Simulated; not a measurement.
# Zn32O31 at 2 levels of theory: results, times and hardware

The system is a supercell of composition Zn32O31. A run at the HSE06 level (63 atoms, 1×1×1 shifted k mesh) needed 16 s, on one NVIDIA GB200 GPU and 8 threads of an Arm Neoverse V2.

Cell: 63 atoms, edges of 8.530 Å, angles of 90°, 9.85 Å³ per atom. Single point with forces, populations and analysis of states, run with an electronic-structure code. Settings: plane waves to 420 eV with PAW; a 1×1×1 shifted k mesh; no spin polarisation; symmetry off. HSE06 took 16 s on one NVIDIA GB200 GPU and 8 threads of an Arm Neoverse V2. Result: gap 2.34 eV, largest force 0.125 eV/Å.

At one k point in this cell, the results of HSE06 may be off.

Another structure of this composition, at the start: 63 atoms, edges of 9.097 Å, angles of 90°, 11.95 Å³ per atom. Relaxation of the atoms, computed with an electronic-structure code. Further output: populations. Settings: plane waves to 420 eV with PAW; a 1×1×1 shifted k mesh; no spin polarisation; symmetry off. PBEsol took 3.7 s on one NVIDIA GB200 GPU and 8 threads of an Arm Neoverse V2. Result: gap 1.83 eV.

The HSE06 run was launched with `dft run in.yaml --threads 8 --pin off --max-ram 118750MiB --runs-dir r --events-out ev --progress --plain --backend cuda --devices 0, --max-vram 170GiB`.

Times are wall-clock times, each measured once on a shared host, where other jobs can slow it. Other jobs may have used the GPU too. The program was a development build of December 2026, and later builds may differ in speed. Gaps lie between the cell's highest filled and lowest empty level on the k mesh. The 1×1×1 mesh is coarse, and a denser one would cost more. Results belong to these settings; their convergence is not shown here.
